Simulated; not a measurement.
# MgGe5N: results and run times by method

The system is a periodic cell of composition MgGe5N. A run at the r²SCAN level (7 atoms, 8×8×4 k mesh) took 3.2 min, on 1 thread of an Arm Neoverse V1.

Cell: 7 atoms, space group P1, edges of 4.433, 4.569 and 7.473 Å, angles of 78.9°, 80.9° and 72.9°, 20.16 Å³ per atom. Single points with forces and stress, computed with an electronic-structure code. Settings: no spin polarisation. Each run used 1 thread of an Arm Neoverse V1.
- PBE (plane waves to 420 eV with PAW; 6×6×4 mesh): 52 s; no gap, pressure 0.0 GPa, largest force 0.067 eV/Å
- r²SCAN (plane waves to 500 eV with PAW; 8×8×4 mesh): 3.2 min; no gap, pressure −2.5 GPa, largest force 0.307 eV/Å

No cost ratio is given, since the runs differ in settings.

The r²SCAN run was launched with `dft run input.yaml --threads 1 --pin off --max-ram 2560MiB --backend cpu --events-out ev --progress --plain --runs-dir out`.

Each time is the wall time of a single run on a shared host, where other jobs can slow it. The times of the program are those of a development build of December 2026. The results hold for the settings shown, and need not be converged.
